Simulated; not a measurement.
Timings for GaAlSi: PBEsol and r²SCAN

The system is a crystal of composition GaAlSi. A relaxation of cell and atoms at the r²SCAN level (6 atoms, 6×6×4 k mesh) finished in 2.1 min, on 1 thread of an Arm Neoverse V1. Every run below took under five minutes.

Starting cell: 6 atoms, space group Cmcm, edges of 4.925, 4.925 and 5.075 Å, angles of 90°, 90° and 137.8°, 13.77 Å³ per atom. Relaxation of cell and atoms, run with an electronic-structure code. Settings: plane waves to 500 eV with PAW; a 6×6×4 k mesh; no spin polarisation. r²SCAN took 2.1 min on 1 thread of an Arm Neoverse V1. Result: relaxed volume 16.58 Å³/atom, no gap.

Starting cell: 6 atoms, space group Cmcm, edges of 5.041, 5.041 and 5.509 Å, angles of 90°, 90° and 135.4°, 16.38 Å³ per atom. Relaxation of cell and atoms, run with an electronic-structure code. Further output: fields on a grid. Settings: plane waves to 420 eV with PAW; a 10×10×8 k mesh; no spin polarisation. PBEsol took 2.5 min on 1 thread of an Arm Neoverse V2. Result: relaxed volume 16.52 Å³/atom, no gap.

The r²SCAN run was launched with:
    dft run input.yaml --threads 1 --pin off --max-ram 2560MiB --backend cpu --events-out ev --progress --plain --runs-dir out

Times are wall-clock times, each measured once on a shared host, where other jobs can slow it. The times of the program are those of a development build of December 2026. Results belong to these settings; their convergence is not shown here.
